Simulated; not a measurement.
What PBE and HSE06 cost for CaSi15C15

The system is a supercell of composition CaSi15C15 with a charge of −1 per cell. A run at the HSE06 level (31 atoms, 1×1×1 shifted k mesh) finished in 32 s, on 8 threads of an Arm Neoverse V1, building on an earlier run.

Cell: 31 atoms, edges of 7.586 Å, angles of 109.5°, 10.84 Å³ per atom. Single points with forces, run with an electronic-structure code. Settings: a 1×1×1 shifted k mesh; spin-polarised; total moment held. Hardware for each run: 8 threads of an Arm Neoverse V1.

Method  Basis                         Gap (eV)  Largest force (eV/Å)  Net moment (μB)  Wall time  Notes
LDA     PAW (an earlier set), 420 eV  0.36      0.163                 1.00             4.3 s
PBE     PAW (an earlier set), 550 eV  0.50      0.009                 1.00             6.3 s
r²SCAN  PAW (an earlier set), 500 eV  0.74      0.119                 1.00             11 s
HSE06   PAW (an earlier set), 420 eV  –         0.212                 –                32 s       started from an earlier run; also populations, field gradients and analysis of states

No ratio to PBE is drawn for r²SCAN or HSE06, since the runs differ in settings. At one k point in this cell, the results of HSE06 may be off.

The HSE06 run was launched with:
    dft run input.yaml --threads 8 --pin off --max-ram 19783MiB --backend cpu --events-out ev --progress --plain --runs-dir out

Each time is the wall time of a single run on a shared host, where other jobs can slow it. The times of the program are those of a development build of December 2026. With spin, its times can include a search for a lower state. Gaps lie between the cell's highest filled and lowest empty level on the k mesh. The 1×1×1 mesh is coarse, and a denser one would cost more. Results belong to these settings; their convergence is not shown here.
